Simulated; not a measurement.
What PBE and HSE06 cost for Si17N23F

The system is a supercell of composition Si17N23F with a charge of −1 per cell. A run at the HSE06 level (41 atoms, 1×1×1 shifted k mesh) finished in 38 s, on 8 threads of an Intel Xeon 6975P-C (Granite Rapids), building on an earlier run. Every run below took under a minute.

Cell: 41 atoms, edges of 7.663, 7.663 and 8.778 Å, angles of 90°, 90° and 120°, 10.89 Å³ per atom. Single points with forces, run with an electronic-structure code. Settings: a 1×1×1 shifted k mesh; spin-polarised; total moment held. Each one ran with 8 threads of an Intel Xeon 6975P-C (Granite Rapids).

Method  Basis                         Gap (eV)  Largest force (eV/Å)  Net moment (μB)  Wall time  Notes
PBE     PAW (an earlier set), 420 eV  0.32      0.034                 1.00             1.7 s      started from an earlier run
r²SCAN  PAW (an earlier set), 500 eV  0.42      0.372                 1.00             7.9 s
HSE06   PAW (an earlier set), 420 eV  1.06      0.768                 1.00             38 s       started from an earlier run; also populations, field gradients and analysis of states

No ratio to PBE is drawn for r²SCAN or HSE06, since the runs differ in settings. The gap is 0.74 eV wider with HSE06 than with PBE. At one k point in this cell, the results of HSE06 may be off.

The HSE06 run was launched with:
    dft run input.yaml --threads 8 --pin off --max-ram 18841MiB --backend cpu --events-out ev --progress --plain --runs-dir out

Times are wall-clock times, each measured once on a host shared with other jobs, which makes it rough. The program was a development build of December 2026, and later builds may differ in speed. With spin, its times can include a search for a lower state. Gaps lie between the cell's highest filled and lowest empty level on the k mesh. The 1×1×1 mesh is coarse, and a denser one would cost more. Results belong to these settings; their convergence is not shown here.
